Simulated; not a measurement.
# Timings for CH8Ge2: PBE, PBE0 and more

CH8Ge2 has 11 atoms, and is taken here as neutral and with spin multiplicity 3, which need not be its ground state. A run at the PBE0-D4/def2-TZVP level (175 basis functions) finished in 7.5 s, on 4 threads of an Arm Neoverse V1. Every run below took under ten seconds.

Neighbour distances: Ge–C 1.96 Å, Ge–H 1.54 Å, C–H 1.10 Å. Single points, computed with an electronic-structure code. Settings: def2-TZVP (175 functions); unrestricted; no search from other starts. Hardware for each run: 4 threads of an Arm Neoverse V1.
- PBE-D4 (started from an earlier run): 4.0 s; energy −4195.97181 hartree
- r²SCAN-D4 (started from an earlier run): 8.5 s; energy −4196.61796 hartree
- PBE0-D4: 7.5 s; energy −4196.08386 hartree

No ratio to PBE-D4 is drawn for r²SCAN-D4 or PBE0-D4, because of different settings or a start from an earlier run.

The PBE0-D4 run was launched with `dft run in.yaml --threads 4 --pin off --events-out ev --progress --plain --max-ram 3916MiB`.

Each time is the wall time of a single run on a shared host, where other jobs can slow it. The program was a development build of December 2026, and later builds may differ in speed. Results belong to these settings; their convergence is not shown here.
